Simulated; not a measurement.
# CH3NSiZn at 3 levels of theory: results, times and hardware

CH3NSiZn (SMILES N#[C][Zn][SiH3]) has 7 atoms, and is taken here as neutral and with spin multiplicity 1. A run at the CCSD(T)/def2-TZVP level (165 basis functions) needed 74 s, on 2 threads of an Arm Neoverse V1.

Neighbour distances: Zn–Si 2.34 Å, Zn–C 1.92 Å, C–N 1.17 Å, Si–H 1.50 Å. Single points, computed with an electronic-structure code. Hardware for each run: 2 threads of an Arm Neoverse V1.

| Method | Basis | Energy (hartree) | Correlation energy (hartree) | HOMO–LUMO gap (eV) | Dipole (D) | Wall time | Notes |
| --- | --- | --- | --- | --- | --- | --- | --- |
| PBE0 | def2-TZVPD (195 functions) | −2163.09459 | – | 6.64 | 3.89 | 6.6 s | also forces |
| CCSD(T) | def2-TZVP (165 functions) | −2161.94740 | −1.10586 | – | – | 74 s | 12 frozen orbitals |

No ratio is drawn from the two times, since the runs differ in settings.

Another geometry was used too. Neighbour distances: Zn–Si 2.38 Å, Zn–C 2.02 Å, C–N 1.15 Å, Si–H 1.47 Å. Single point, run with an electronic-structure code. Settings: def2-SVP (92 functions); no search from other starts. r²SCAN-D4 took 1.5 s on 2 threads of an Arm Neoverse V1. Result: energy −2163.01231 hartree.

The CCSD(T)/def2-TZVP run was launched with `dft run input.yaml --threads 2 --pin off --max-ram 4350MiB --events-out events.jsonl --progress --plain --runs-dir runs`.

Each time is the wall time of a single run on a host shared with other jobs, which makes it rough. The times of the program are those of a development build of December 2026. Unless noted, its times include a search for a lower state from other starts. The results hold for the settings shown, and need not be converged.
